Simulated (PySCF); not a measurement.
CH9GaOSi2 at 2 levels of theory: results, times and hardware

CH9GaOSi2 has 14 atoms, and is taken here as neutral and with spin multiplicity 1. A run at the PBE0-D3(BJ)/def2-TZVP level (238 basis functions) finished in 25 s in PySCF, on 1 thread of an Arm Neoverse N1. Every run below took under a minute.

Neighbour distances include: Ga–O 1.81 Å, Si–O 1.60 Å, Si–C 1.92 to 1.99 Å, Ga–H 1.54 to 1.55 Å. Single points, run with PySCF 2.14.0 (with in-house routines). Settings: density fitting. Each one ran with 1 thread of an Arm Neoverse N1.

Method        Basis                      Energy (hartree)  HOMO–LUMO gap (eV)  Dipole (D)  Wall time
B3LYP-D3(BJ)  cc-pVDZ (136 functions)    −2622.68787       4.87                1.89        13 s
PBE0-D3(BJ)   def2-TZVP (238 functions)  −2622.06628       5.41                2.01        25 s

No cost ratio is given, since the runs differ in settings.

Times are wall-clock times, each measured once on a host shared with other jobs, which makes it rough. The results hold for the settings shown, and need not be converged.
